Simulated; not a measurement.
# CH5OSSi at 2 levels of theory: results, times and hardware

CH5OSSi (SMILES CSO[SiH2+]) has 9 atoms, and is taken here with a charge of +1 and with spin multiplicity 1. A run at the r²SCAN-D4/def2-SVP level (89 basis functions) took 4.5 s, on 1 thread of an Arm Neoverse N1. Every run below took under ten seconds.

Neighbour distances include: S–O 1.70 Å, C–S 1.79 Å, Si–O 1.56 Å, Si–H 1.45 Å. Single points, run with an electronic-structure code. Hardware for each run: 1 thread of an Arm Neoverse N1.

| Method | Basis | Energy (hartree) | Wall time | Notes |
| --- | --- | --- | --- | --- |
| r²SCAN-D4 | def2-SVP (89 functions) | −803.28388 | 4.5 s | no search from other starts |
| HF | STO-3G (33 functions) | −792.72651 | 0.30 s |  |

No cost ratio is given, since the runs differ in settings.

The r²SCAN-D4/def2-SVP run was launched with `dft run input.yaml --threads 1 --pin off --max-ram 2610MiB --events-out events.jsonl --progress --plain --runs-dir runs`.

Times are wall-clock times, each measured once on a host shared with other jobs, which makes it rough. The times of the program are those of a development build of December 2026. Unless noted, its times include a search for a lower state from other starts. Results belong to these settings; their convergence is not shown here.
